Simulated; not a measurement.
# How long does PBE0 take for Ge3H8O10?

Ge3H8O10 has 21 atoms, and is taken here as neutral and with spin multiplicity 1. A run at the PBE0-D4/def2-TZVP level (502 basis functions) needed 78 s, on 4 threads of an Intel Xeon at 2.5 GHz, building on an earlier run.

Neighbour distances: Ge–O 1.76 to 1.86 Å, O–O 1.41 to 1.49 Å, Ge–H 1.54 to 1.55 Å, O–H 0.99 to 1.01 Å. Single points, run with an electronic-structure code. Settings: def2-TZVP (502 functions); no search from other starts; started from an earlier run. Hardware for each run: 4 threads of an Intel Xeon at 2.5 GHz.

| Method | Energy (hartree) | HOMO–LUMO gap (eV) | Dipole (D) | Wall time | Notes |
| --- | --- | --- | --- | --- | --- |
| PBE-D4 | −6986.41430 | 3.54 | 1.48 | 36 s | also forces |
| r²SCAN-D4 | −6987.70888 | 4.18 | – | 58 s |  |
| PBE0-D4 | −6986.50147 | 6.65 | – | 78 s |  |

No ratio to PBE-D4 is drawn for r²SCAN-D4 or PBE0-D4, since the runs differ in settings.

The PBE0-D4 run was launched with `dft run in.yaml --threads 4 --pin off --events-out ev --progress --plain --max-ram 6963MiB`.

Each time is the wall time of a single run on a shared host, where other jobs can slow it. The program was a development build of December 2026, and later builds may differ in speed. The results hold for the settings shown, and need not be converged.
